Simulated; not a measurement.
# The cost of calculations on CHBSi2

CHBSi2 has 5 atoms, and is taken here as neutral and with spin multiplicity 1. A run at the r²SCAN-D4/def2-SVP level (69 basis functions) needed 4.2 s, on 1 thread of an Intel Xeon at 2.5 GHz (Skylake/Cascade Lake). Every run below took under ten seconds.

Neighbour distances: Si–C 1.76 to 2.01 Å, B–Si 1.93 Å, B–C 1.48 Å, B–H 1.18 Å. Single points, computed with an electronic-structure code. Each run used 1 thread of an Intel Xeon at 2.5 GHz (Skylake/Cascade Lake).
- r²SCAN-D4 (def2-SVP, 69 functions; no search from other starts): 4.2 s; energy −642.07906 hartree, HOMO–LUMO gap 0.99 eV
- HF (STO-3G, 29 functions): 0.93 s; energy −633.36336 hartree

No ratio is drawn from the two times, since the runs differ in settings.

The r²SCAN-D4/def2-SVP run was launched with `dft run input.yaml --threads 1 --pin off --max-ram 2610MiB --events-out events.jsonl --progress --plain --runs-dir runs`.

Each time is the wall time of a single run on a host shared with other jobs, which makes it rough. The program was a development build of December 2026, and later builds may differ in speed. Unless noted, its times include a search for a lower state from other starts. The results hold for the settings shown, and need not be converged.
